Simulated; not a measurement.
# SnSi2H4: results and run times by method

SnSi2H4 (SMILES [Si]=[SnH][SiH3]) has 7 atoms, and is taken here as neutral and with spin multiplicity 1. A run at the r²SCAN-D4/def2-SVP level (82 basis functions) needed 4.5 s, on 1 thread of an Arm Neoverse N1. Every run below took under ten seconds.

Neighbour distances: Sn–Si 2.47 to 2.70 Å, Sn–H 1.87 Å, Si–H 1.47 to 1.48 Å. Single points, run with an electronic-structure code. Hardware for each run: 1 thread of an Arm Neoverse N1.
- r²SCAN-D4 (def2-SVP, 82 functions; no search from other starts; core potential): 4.5 s; energy −795.42104 hartree, HOMO–LUMO gap 1.05 eV
- HF (STO-3G, 49 functions): 1.4 s; energy −6536.66575 hartree

No ratio is drawn from the two times, since the runs differ in settings.

The r²SCAN-D4/def2-SVP run was launched with `dft run input.yaml --threads 1 --pin off --max-ram 2610MiB --events-out events.jsonl --progress --plain --runs-dir runs`.

Times are wall-clock times, each measured once on a shared host, where other jobs can slow it. The times of the program are those of a development build of December 2026. Unless noted, its times include a search for a lower state from other starts. Results belong to these settings; their convergence is not shown here.
